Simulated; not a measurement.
What PBE and CCSD(T) cost for CH7BFNOSi

CH7BFNOSi has 13 atoms, and is taken here as neutral and with spin multiplicity 1. A run at the CCSD(T)/def2-TZVPP level (295 basis functions) needed 7.0 s, on one NVIDIA H100 GPU and 2 threads of an AMD EPYC 7R13 (Zen 3). Every run below took under ten seconds.

Neighbour distances include: Si–O 1.63 Å, Si–N 1.82 Å, Si–C 1.85 Å, B–Si 2.35 Å. Single points, run with an electronic-structure code. Hardware for each run: one NVIDIA H100 GPU and 2 threads of an AMD EPYC 7R13 (Zen 3).

Method     Basis                       Energy (hartree)  Correlation energy (hartree)  HOMO–LUMO gap (eV)  Dipole (D)  Wall time  Notes
PBE-D4     def2-TZVPP (295 functions)  −586.20707        –                             4.87                2.94        2.2 s      also forces
r²SCAN-D4  def2-TZVPP (295 functions)  −586.51538        –                             5.60                2.99        2.8 s      also forces
B3LYP-D4   def2-TZVPP (295 functions)  −586.73312        –                             6.63                2.97        2.3 s      also forces
PBE0-D4    def2-TZVPP (295 functions)  −586.25096        –                             7.11                –           2.6 s
ωB97X-V    def2-TZVPP (295 functions)  −586.55124        –                             11.43               –           3.8 s
B2PLYP     def2-TZVPP (295 functions)  −586.35778        –                             –                   –           4.5 s      10 frozen orbitals
MP2        def2-QZVPP (565 functions)  −585.73100        −1.19712                      –                   –           5.5 s      10 frozen orbitals
CCSD(T)    def2-TZVPP (295 functions)  −585.70297        −1.19197                      –                   –           7.0 s      10 frozen orbitals

No ratio to PBE-D4/def2-TZVPP is drawn for the higher levels, because of different settings or a GPU on a shared host.

The CCSD(T)/def2-TZVPP run was launched with:
    dft run in.yaml --threads 2 --pin off --events-out ev --progress --plain --max-ram 22528MiB --backend cuda --devices 0, --max-vram 18GiB

Times are wall-clock times, each measured once on a host shared with other jobs, which makes it rough. Other jobs may have used the GPU too. The times of the program are those of a development build of December 2026. Unless noted, its times include a search for a lower state from other starts. Results belong to these settings; their convergence is not shown here.
